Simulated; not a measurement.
# Timings for CH2Cl3Si: RPBE and B97M-V

CH2Cl3Si has 7 atoms, and is taken here with a charge of −1 and with spin multiplicity 1. A run at the B97M-V/aug-cc-pVTZ level (292 basis functions) needed 21 s, on 4 threads of an AMD EPYC 7B13 (Zen 3). Every run below took under a minute.

Neighbour distances: Si–Cl 2.04 Å, Si–C 1.82 Å, C–H 1.08 Å. Single points, computed with an electronic-structure code. Each run used 4 threads of an AMD EPYC 7B13 (Zen 3).
- RPBE (aug-cc-pVDZ, 149 functions; also forces): 1.9 s; energy −1709.41322 hartree
- B97M-V (aug-cc-pVTZ, 292 functions; unrestricted): 21 s; energy −1709.23586 hartree

No cost ratio is given, since the runs differ in settings.

The B97M-V/aug-cc-pVTZ run was launched with `dft run in.yaml --threads 4 --pin off --events-out ev --progress --plain --max-ram 10444MiB`.

Each time is the wall time of a single run on a shared host, where other jobs can slow it. The times of the program are those of a development build of December 2026. Unless noted, its times include a search for a lower state from other starts. The results hold for the settings shown, and need not be converged.
